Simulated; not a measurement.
# Timings for CH3AlFGe: HF and r²SCAN

CH3AlFGe (SMILES [F][AlH-]1[CH][GeH+]1) has 7 atoms, and is taken here as neutral and with spin multiplicity 2. A run at the r²SCAN-D4/def2-SVP level (93 basis functions) took 3.3 s, on 2 threads of an Intel Xeon Platinum 8375C (Ice Lake). Every run below took under ten seconds.

Neighbour distances include: Al–Ge 2.88 Å, Ge–C 1.88 Å, Al–F 1.66 Å, Al–C 1.96 Å. Single points, computed with an electronic-structure code. Settings: unrestricted. Each run used 2 threads of an Intel Xeon Platinum 8375C (Ice Lake).
- r²SCAN-D4 (def2-SVP, 93 functions; no search from other starts): 3.3 s; energy −2458.62190 hartree
- HF (STO-3G, 40 functions): 0.85 s; energy −2427.88802 hartree

No ratio is drawn from the two times, since the runs differ in settings. ⟨S²⟩ of the unrestricted determinant reaches 1.07, against 0.75 for a pure spin state.

The r²SCAN-D4/def2-SVP run was launched with `dft run input.yaml --threads 2 --pin off --max-ram 4350MiB --events-out events.jsonl --progress --plain --runs-dir runs`.

Times are wall-clock times, each measured once on a shared host, where other jobs can slow it. The program was a development build of December 2026, and later builds may differ in speed. Unless noted, its times include a search for a lower state from other starts. The results hold for the settings shown, and need not be converged.
